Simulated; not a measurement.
# What PBEsol and HSE06 cost for Ca32SiF63

The system is a supercell of composition Ca32SiF63 with a charge of +1 per cell. A run at the HSE06 level (96 atoms, 1×1×1 shifted k mesh) took 30 s, on one NVIDIA GB200 GPU and 8 threads of an Arm Neoverse V2. Every run below took under a minute.

Cell: 96 atoms, edges of 10.843 Å, angles of 90°, 13.28 Å³ per atom. Single point with forces, populations and analysis of states, computed with an electronic-structure code. Settings: plane waves to 420 eV with PAW; a 1×1×1 shifted k mesh; no spin polarisation; symmetry off. HSE06 took 30 s on one NVIDIA GB200 GPU and 8 threads of an Arm Neoverse V2. Result: gap 2.81 eV, largest force 0.290 eV/Å.

Starting cell: 96 atoms, edges of 10.843 Å, angles of 90°, 13.28 Å³ per atom. Its atoms' positions may differ from those above. Relaxation of the atoms, computed with an electronic-structure code. Further output: populations. Settings: plane waves to 420 eV with PAW; a 1×1×1 shifted k mesh; no spin polarisation; symmetry off. PBEsol took 23 s on one NVIDIA GB200 GPU and 8 threads of an Arm Neoverse V2. Result: gap 1.66 eV.

The HSE06 run was launched with `dft run in.yaml --threads 8 --pin off --max-ram 118750MiB --runs-dir r --events-out ev --progress --plain --backend cuda --devices 0, --max-vram 170GiB`.

Times are wall-clock times, each measured once on a shared host, where other jobs can slow it. Other jobs may have used the GPU too. The program was a development build of December 2026, and later builds may differ in speed. Gaps lie between the cell's highest filled and lowest empty level on the k mesh. Results belong to these settings; their convergence is not shown here.
